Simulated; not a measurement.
# BGeNH6O: results and run times by method

BGeNH6O (SMILES B[NH][GeH2][OH]) has 10 atoms, and is taken here as neutral and with spin multiplicity 1. A run at the r²SCAN-D4/def2-SVP level (104 basis functions) needed 4.5 s, on 2 threads of an Intel Xeon at 2.5 GHz (Skylake/Cascade Lake). Every run below took under ten seconds.

Neighbour distances include: Ge–O 1.73 Å, Ge–N 1.82 Å, B–N 1.40 Å, Ge–H 1.51 to 1.52 Å. Single points, computed with an electronic-structure code. Each one ran with 2 threads of an Intel Xeon at 2.5 GHz (Skylake/Cascade Lake).

| Method | Basis | Energy (hartree) | Wall time | Notes |
| --- | --- | --- | --- | --- |
| r²SCAN-D4 | def2-SVP (104 functions) | −2235.00789 | 4.5 s | no search from other starts |
| HF | STO-3G (39 functions) | −2207.27377 | 0.93 s |  |

No ratio is drawn from the two times, since the runs differ in settings.

The r²SCAN-D4/def2-SVP run was launched with `dft run input.yaml --threads 2 --pin off --max-ram 4350MiB --events-out events.jsonl --progress --plain --runs-dir runs`.

Times are wall-clock times, each measured once on a shared host, where other jobs can slow it. The times of the program are those of a development build of December 2026. Unless noted, its times include a search for a lower state from other starts. The results hold for the settings shown, and need not be converged.
